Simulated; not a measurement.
# How long does PBE0 take for C4H13GeN?

C4H13GeN has 19 atoms, and is taken here as neutral and with spin multiplicity 3, which need not be its ground state. A run at the PBE0-D4/def2-TZVP level (281 basis functions) finished in 21 s, on 4 threads of an Arm Neoverse V2. Every run below took under a minute.

Neighbour distances include: Ge–N 1.85 Å, Ge–C 1.96 Å, C–N 1.45 Å, C–C 1.53 Å. Single points, computed with an electronic-structure code. Settings: def2-TZVP (281 functions); unrestricted; no search from other starts. Each one ran with 4 threads of an Arm Neoverse V2.

| Method | Energy (hartree) | Wall time | Notes |
| --- | --- | --- | --- |
| PBE-D4 | −2291.28672 | 10 s | started from an earlier run |
| r²SCAN-D4 | −2291.74644 | 21 s | started from an earlier run |
| PBE0-D4 | −2291.36732 | 21 s |  |

No ratio to PBE-D4 is drawn for r²SCAN-D4 or PBE0-D4, because of different settings or a start from an earlier run.

The PBE0-D4 run was launched with `dft run in.yaml --threads 4 --pin off --events-out ev --progress --plain --max-ram 8704MiB`.

Times are wall-clock times, each measured once on a host shared with other jobs, which makes it rough. The program was a development build of December 2026, and later builds may differ in speed. Results belong to these settings; their convergence is not shown here.
